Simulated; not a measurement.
# How long does PBE0 take for Sn2H6O?

Sn2H6O has 9 atoms, and is taken here with a charge of +1 and with spin multiplicity 2. A run at the PBE0-D4/def2-TZVP level (167 basis functions) finished in 7.0 s, on 4 threads of an Arm Neoverse V2, building on an earlier run. Every run below took under ten seconds.

Neighbour distances: Sn–O 1.98 Å, Sn–H 1.71 to 1.72 Å. Single points, computed with an electronic-structure code. Settings: def2-TZVP (167 functions); unrestricted; no search from other starts; core potential; started from an earlier run. Hardware for each run: 4 threads of an Arm Neoverse V2.
- PBE-D4: 2.6 s; energy −507.00442 hartree
- r²SCAN-D4: 5.5 s; energy −507.21850 hartree
- PBE0-D4: 7.0 s; energy −507.01694 hartree

No ratio to PBE-D4 is drawn for r²SCAN-D4 or PBE0-D4, because of a start from an earlier run.

The PBE0-D4 run was launched with `dft run in.yaml --threads 4 --pin off --events-out ev --progress --plain --max-ram 3916MiB`.

Each time is the wall time of a single run on a shared host, where other jobs can slow it. The program was a development build of December 2026, and later builds may differ in speed. Results belong to these settings; their convergence is not shown here.
